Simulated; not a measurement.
What LDA and CCSD(T) cost for C11H14O2

C11H14O2 (SMILES CC(C)(C)c1ccccc1C(=O)O) has 27 atoms, and is taken here as neutral and with spin multiplicity 1. A run at the CCSD(T)/def2-TZVPP level (599 basis functions) needed 5.7 min, on one NVIDIA H100 GPU and 4 threads of an AMD EPYC 7R13 (Zen 3).

Neighbour distances: C–O 1.20 to 1.35 Å, C–C 1.38 to 1.53 Å, O–H 0.97 Å, C–H 1.08 to 1.09 Å. Single points, computed with an electronic-structure code. Each one ran with one NVIDIA H100 GPU and 4 threads of an AMD EPYC 7R13 (Zen 3).

Method     Basis                        Energy (hartree)  Correlation energy (hartree)  HOMO–LUMO gap (eV)  Dipole (D)  Wall time  Notes
LDA        def2-TZVPP (599 functions)   −573.27020        –                             4.22                –           2.8 s
revPBE-D4  def2-TZVPP (599 functions)   −578.20840        –                             4.30                –           3.5 s
B97M-V     def2-TZVPP (599 functions)   −578.27949        –                             4.74                –           4.5 s
r²SCAN-D4  def2-TZVPP (599 functions)   −577.97719        –                             4.64                1.45        4.2 s      also forces
HSE06-D4   def2-TZVPP (599 functions)   −577.60789        –                             5.47                –           3.3 s
PBE0-D4    def2-TZVPP (599 functions)   −577.64156        –                             6.24                –           3.0 s
ωB97X-V    def2-TZVPP (599 functions)   −578.12821        –                             10.50               –           4.2 s
B2PLYP     def2-TZVPP (599 functions)   −577.80782        –                             –                   –           6.0 s      13 frozen orbitals
MP2        def2-QZVPP (1161 functions)  −577.10631        −2.42168                      –                   –           21 s       13 frozen orbitals
RPA@PBE    def2-TZVPP (599 functions)   −578.12739        −3.59506                      –                   –           5.0 s      13 frozen orbitals
CCSD(T)    def2-TZVPP (599 functions)   −577.09620        −2.43613                      –                   –           5.7 min    13 frozen orbitals

No ratio to LDA/def2-TZVPP is drawn for the higher levels, because of different settings or a GPU on a shared host.

The CCSD(T)/def2-TZVPP run was launched with:
    dft run in.yaml --threads 4 --pin off --events-out ev --progress --plain --max-ram 46080MiB --backend cuda --devices 0, --max-vram 37GiB

Each time is the wall time of a single run on a host shared with other jobs, which makes it rough. Other jobs may have used the GPU too. The program was a development build of December 2026, and later builds may differ in speed. Unless noted, its times include a search for a lower state from other starts. Results belong to these settings; their convergence is not shown here.
